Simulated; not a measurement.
What r²SCAN and CCSD(T) cost for AlSiH2O2Cl

AlSiH2O2Cl has 7 atoms, and is taken here as neutral and with spin multiplicity 1. A run at the CCSD(T)/def2-SVP level (92 basis functions) needed 17 s, on 1 thread of an AMD EPYC (Zen 3). Every run below took under a minute.

Neighbour distances include: Al–Cl 2.12 Å, Al–Si 2.45 Å, Si–O 1.59 Å, Al–O 1.94 Å. Single points, run with an electronic-structure code. Each one ran with 1 thread of an AMD EPYC (Zen 3).

Method   Basis                       Energy (hartree)  Correlation energy (hartree)  Wall time  Notes
MP2      def2-TZVPP (216 functions)  −1142.39681       −0.84637                      22 s       17 frozen orbitals
CCSD(T)  def2-SVP (92 functions)     −1141.69465       −0.69770                      17 s       17 frozen orbitals

No ratio is drawn from the two times, since the runs differ in settings.

Another geometry was used too. Neighbour distances include: Al–Cl 2.01 Å, Al–Si 2.48 Å, Si–O 1.56 to 1.57 Å, Al–O 1.94 to 2.02 Å. Single point, computed with an electronic-structure code. Settings: def2-SVP (92 functions); no search from other starts. r²SCAN-D4 took 6.6 s on 1 thread of an AMD EPYC (Zen 3). Result: energy −1143.37282 hartree.

The CCSD(T)/def2-SVP run was launched with:
    dft run input.yaml --threads 1 --pin off --max-ram 2610MiB --events-out events.jsonl --progress --plain --runs-dir runs

Each time is the wall time of a single run on a shared host, where other jobs can slow it. The times of the program are those of a development build of December 2026. Unless noted, its times include a search for a lower state from other starts. The results hold for the settings shown, and need not be converged.
